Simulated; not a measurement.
# How long does PBE0 take for CH7NO2Si?

CH7NO2Si (SMILES C[Si](N)(O)O) has 12 atoms, and is taken here as neutral and with spin multiplicity 3, which need not be its ground state. A run at the PBE0/def2-TZVPD level (260 basis functions) took 19 s, on 2 threads of an Arm Neoverse V1.

Neighbour distances include: Si–O 1.67 Å, Si–N 1.73 Å, Si–C 1.87 Å, O–H 0.97 Å. Single point, run with an electronic-structure code. Settings: def2-TZVPD (260 functions); unrestricted. PBE0 took 19 s on 2 threads of an Arm Neoverse V1. Result: energy −536.67047 hartree.

Another geometry was used too. Neighbour distances include: Si–O 1.63 to 1.64 Å, Si–N 1.73 Å, Si–C 1.90 Å, O–H 0.95 Å. Single point, run with an electronic-structure code. Settings: def2-SVP (109 functions); unrestricted; no search from other starts. r²SCAN-D4 took 4.2 s on 2 threads of an Arm Neoverse V1. Result: energy −536.45847 hartree.

The PBE0/def2-TZVPD run was launched with `dft run input.yaml --threads 2 --pin off --max-ram 4350MiB --events-out events.jsonl --progress --plain --runs-dir runs`.

Times are wall-clock times, each measured once on a shared host, where other jobs can slow it. The program was a development build of December 2026, and later builds may differ in speed. Unless noted, its times include a search for a lower state from other starts. Results belong to these settings; their convergence is not shown here.
